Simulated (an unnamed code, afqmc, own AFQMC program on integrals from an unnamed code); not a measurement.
BGe at 15 levels of theory: results, times and hardware

BGe has 2 atoms, and is taken here as neutral and with spin multiplicity 2. A run at the full CI/cc-pVDZ level (41 basis functions) finished in 4.2 min in the unnamed code, on 1 thread of an Arm Neoverse V2.

Neighbour distances: B–Ge 1.99 Å. The geometry need not be a minimum. Single points, computed with the unnamed code.

Method         Basis                   Energy (hartree)  Correlation energy (hartree)  Wall time  Hardware                                           Notes
PBE            cc-pVTZ (73 functions)  −2101.36581       –                             13 s       1 thread, Arm Neoverse V2                          unrestricted
r²SCAN         cc-pVTZ (73 functions)  −2101.69539       –                             33 s       1 thread, Arm Neoverse V2                          unrestricted
HF             cc-pVTZ (73 functions)  −2099.95290       –                             7.5 s      1 thread, Arm Neoverse V2                          unrestricted
B3LYP          cc-pVTZ (73 functions)  −2101.76906       –                             13 s       1 thread, Arm Neoverse V2                          unrestricted
PBE0           cc-pVTZ (73 functions)  −2101.42013       –                             14 s       1 thread, Arm Neoverse V2                          unrestricted
ωB97M-V        cc-pVTZ (73 functions)  −2101.58768       –                             58 s       1 thread, Arm Neoverse V2                          unrestricted
B2PLYP         cc-pVTZ (73 functions)  −2101.27810       –                             14 s       1 thread, Arm Neoverse V2                          15 frozen orbitals; unrestricted
MP2            cc-pVDZ (41 functions)  −2099.97738       −0.09837                      5.5 s      1 thread, Arm Neoverse V2                          15 frozen orbitals; unrestricted
RPA@PBE        cc-pVTZ (73 functions)  −2100.20603       −0.28334                      20 s       1 thread, Arm Neoverse V2                          15 frozen orbitals; unrestricted
MRCISD+Q(7,5)  cc-pVDZ (41 functions)  −2099.99984       –                             13 s       1 thread, AMD EPYC 7R43 (Zen 3)                    frozen core; restricted open-shell
CCSD(T)        cc-pVDZ (41 functions)  −2100.03091       −0.22100                      2.4 s      1 thread, Arm Neoverse V2                          no frozen orbitals; restricted open-shell; no search from other starts
full CI        6-31G (36 functions)    −2099.64305       –                             61 s       1 × NVIDIA H100 + 1 thread, AMD EPYC 7R13 (Zen 3)  15 frozen orbitals; restricted open-shell
full CI        cc-pVDZ (41 functions)  −2100.00650       –                             4.2 min    1 thread, Arm Neoverse V2                          15 frozen orbitals; restricted open-shell

No ratio to PBE/cc-pVTZ is drawn for the higher levels, because of different hardware or settings or searches for a lower state. ⟨S²⟩ of the unrestricted determinant reaches 1.81, against 0.75 for a pure spin state.

The geometry is the same as above. Single point, computed with afqmc (an in-house AFQMC program). Settings: 6-31G (36 functions); restricted open-shell; 7 correlated electrons; integrals made beforehand. AFQMC/HF (phaseless, with the HF trial state; statistical error 0.79 millihartree) on one NVIDIA H100 GPU and 2 threads of an AMD EPYC 7R13 (Zen 3): energy −2099.62386 hartree.

Another geometry was used too. No bond of normal length joins Ge and B, which come within 4.44 Å. The geometry need not be a minimum. Single points, run with the unnamed code. Settings: 6-31G (36 functions); unrestricted.

Method    Energy (hartree)  Correlation energy (hartree)  Wall time  Hardware                                           Notes
PBE       −2100.85434       –                             13 s       1 thread, AMD EPYC 7R13 (Zen 3)
CCSDT(Q)  −2099.58004       −0.06881                      13 s       1 × NVIDIA H100 + 1 thread, AMD EPYC 7R13 (Zen 3)  15 frozen orbitals
CCSDTQ    −2099.57882       −0.06758                      48 s       1 × NVIDIA H100 + 1 thread, AMD EPYC 7R13 (Zen 3)  15 frozen orbitals

No ratio to PBE is drawn for CCSDT(Q) or CCSDTQ, since the runs differ in hardware. ⟨S²⟩ of the unrestricted determinant reaches 1.75, against 0.75 for a pure spin state.

The full CI/cc-pVDZ run was launched with:
    dft run in.yaml --threads 1 --pin off --events-out ev --progress --plain --max-ram 2393MiB

Times are wall-clock times, each measured once on a shared host, where other jobs can slow it. Other jobs may have used the GPU too. The times of the unnamed code are those of a development build of December 2026. Unless noted, its times include a search for a lower state from other starts. Results belong to these settings; their convergence is not shown here.
